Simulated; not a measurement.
# The cost of calculations on C7H5NO

C7H5NO (SMILES C#Cn1ccc(C=O)c1) has 14 atoms, and is taken here as neutral and with spin multiplicity 1. A run at the r²SCAN-D4/def2-SVP level (151 basis functions) needed 5.4 s, on 2 threads of an Intel Xeon at 2.5 GHz (Skylake/Cascade Lake). Every run below took under ten seconds.

Neighbour distances: C–O 1.21 Å, C–N 1.34 to 1.38 Å, C–C 1.20 to 1.45 Å, C–H 1.05 to 1.11 Å. Single points, run with an electronic-structure code. Hardware for each run: 2 threads of an Intel Xeon at 2.5 GHz (Skylake/Cascade Lake).
- r²SCAN-D4 (def2-SVP, 151 functions; no search from other starts): 5.4 s; energy −399.10654 hartree, HOMO–LUMO gap 3.76 eV
- HF (STO-3G, 50 functions): 1.1 s; energy −392.16706 hartree

No ratio is drawn from the two times, since the runs differ in settings.

The r²SCAN-D4/def2-SVP run was launched with `dft run input.yaml --threads 2 --pin off --max-ram 5220MiB --events-out events.jsonl --progress --plain --runs-dir runs`.

Each time is the wall time of a single run on a shared host, where other jobs can slow it. The times of the program are those of a development build of December 2026. Unless noted, its times include a search for a lower state from other starts. The results hold for the settings shown, and need not be converged.
